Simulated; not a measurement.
# How long does CCSD(T) take for C3H8BNSi?

C3H8BNSi (SMILES B[Si](C)(C)C#N) has 14 atoms, and is taken here as neutral and with spin multiplicity 1. A run at the CCSD(T)/def2-SVP level (128 basis functions) finished in 30 s, on 2 threads of an AMD EPYC 7R43 (Zen 3). Every run below took under a minute.

Neighbour distances include: Si–C 1.87 to 1.88 Å, B–Si 2.01 Å, C–N 1.17 Å, C–H 1.10 Å. Single points, computed with an electronic-structure code. Each one ran with 2 threads of an AMD EPYC 7R43 (Zen 3).

| Method | Basis | Energy (hartree) | Correlation energy (hartree) | Wall time | Notes |
| --- | --- | --- | --- | --- | --- |
| MP2 | def2-TZVPP (309 functions) | −487.31691 | −0.90740 | 16 s | 10 frozen orbitals |
| CCSD(T) | def2-SVP (128 functions) | −486.91451 | −0.83321 | 30 s | 10 frozen orbitals |

No ratio is drawn from the two times, since the runs differ in settings.

Another geometry was used too. Neighbour distances include: Si–C 1.89 to 1.92 Å, B–Si 1.96 Å, C–N 1.15 Å, C–H 1.09 Å. Single point, computed with an electronic-structure code. Settings: def2-SVP (128 functions); no search from other starts. r²SCAN-D4 took 2.8 s on 2 threads of an AMD EPYC 7R43 (Zen 3). Result: energy −487.80589 hartree, HOMO–LUMO gap 4.07 eV.

The CCSD(T)/def2-SVP run was launched with `dft run input.yaml --threads 2 --pin off --max-ram 5220MiB --events-out events.jsonl --progress --plain --runs-dir runs`.

Times are wall-clock times, each measured once on a shared host, where other jobs can slow it. The program was a development build of December 2026, and later builds may differ in speed. Unless noted, its times include a search for a lower state from other starts. The results hold for the settings shown, and need not be converged.
